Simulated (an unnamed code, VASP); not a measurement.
# NbZn2Sb3: PBEsol and r²SCAN

The system is a crystal of composition NbZn2Sb3. A relaxation of cell and atoms at the r²SCAN+rVV10 level (6 atoms, 6×6×2 k mesh) took 3.9 min in the unnamed code, on 2 threads of an Intel Xeon at 2.5 GHz (Skylake/Cascade Lake).

Starting cell: 6 atoms, space group P3m1, edges of 4.225, 4.225 and 10.948 Å, angles of 90°, 90° and 120°, 28.21 Å³ per atom. Relaxation of cell and atoms, computed with the unnamed code. Settings: plane waves to 500 eV with PAW; a 6×6×2 k mesh; no spin polarisation. r²SCAN+rVV10 took 3.9 min on 2 threads of an Intel Xeon at 2.5 GHz (Skylake/Cascade Lake). Result: relaxed volume 28.64 Å³/atom, no gap.

The cell is the same as at the start above. Single point with forces and stress, run with VASP 6.6.1. Settings: plane waves to 500 eV with PAW (Nb_sv, Sb, Zn); a 6×6×2 k mesh; no spin polarisation; PBEsol. Result: no gap, pressure 0.1 GPa, largest force 0.014 eV/Å.

The r²SCAN+rVV10 run was launched with `dft run input.yaml --threads 2 --pin off --max-ram 2211MiB --backend cpu --events-out ev --progress --plain --runs-dir out`.

Each time is the wall time of a single run on a shared host, where other jobs can slow it. The unnamed code was a development build of December 2026, and later builds may differ in speed. Results belong to these settings; their convergence is not shown here.
